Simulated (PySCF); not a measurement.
# C5H9O4P at 2 levels of theory: results, times and hardware

C5H9O4P (SMILES O=P1(OC2CC2)OCCO1) has 19 atoms, and is taken here as neutral and with spin multiplicity 1. An NMR calculation at the PBE0/pcSseg-1 level (222 basis functions) needed 41 s in PySCF, on 1 thread of an Intel Xeon Platinum 8488C (Sapphire Rapids). Every run below took under a minute.

Neighbour distances: P–O 1.47 to 1.63 Å, C–O 1.41 to 1.42 Å, C–C 1.48 to 1.53 Å, C–H 1.09 to 1.10 Å. NMR calculations, run with PySCF 2.14.0 (with in-house routines). Settings: pcSseg-1 (222 functions); density fitting. Each one ran with 1 thread of an Intel Xeon Platinum 8488C (Sapphire Rapids).

| Method | Mean C shielding (ppm) | Mean H shielding (ppm) | HOMO–LUMO gap (eV) | Wall time | Notes |
| --- | --- | --- | --- | --- | --- |
| PBE0 | 144.6 | 28.60 | 9.10 | 41 s | continuum solvent, tetrahydrofuran |
| ωB97X-D | 144.7 | 28.91 | 12.87 | 51 s |  |

No cost ratio is given, since the runs differ in settings.

Each time is the wall time of a single run on a shared host, where other jobs can slow it. The results hold for the settings shown, and need not be converged.
